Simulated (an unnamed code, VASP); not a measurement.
# The cost of calculations on B33N31

The system is a supercell of composition B33N31. A run at the HSE06 level (64 atoms, 1×1×1 shifted k mesh) finished in 5.8 s in the unnamed code, on one NVIDIA GB200 GPU and 8 threads of an Arm Neoverse V2.

Cell: 64 atoms, edges of 7.212 Å, angles of 90°, 5.86 Å³ per atom. Single point with forces, populations and analysis of states, computed with the unnamed code. Settings: plane waves to 420 eV with PAW; a 1×1×1 shifted k mesh; no spin polarisation; symmetry off. HSE06 took 5.8 s on one NVIDIA GB200 GPU and 8 threads of an Arm Neoverse V2. Result: gap 2.15 eV, largest force 0.738 eV/Å.

The forces show that the atoms are well away from equilibrium.

The cell is the same as above. Single point with forces, stress and fields on a grid, computed with VASP 6.6.1. Settings: plane waves to 520 eV with PAW (B, N); a 1×1×1 shifted k mesh; no spin polarisation; symmetry off; PBEsol. Result: gap 0.52 eV, pressure 5.2 GPa, largest force 0.289 eV/Å.

The HSE06 run was launched with `dft run in.yaml --threads 8 --pin off --max-ram 118750MiB --runs-dir r --events-out ev --progress --plain --backend cuda --devices 0, --max-vram 170GiB`.

Times are wall-clock times, each measured once on a shared host, where other jobs can slow it. Other jobs may have used the GPU too. The unnamed code was a development build of December 2026, and later builds may differ in speed. Gaps lie between the cell's highest filled and lowest empty level on the k mesh. The 1×1×1 mesh is coarse, and a denser one would cost more. Results belong to these settings; their convergence is not shown here.
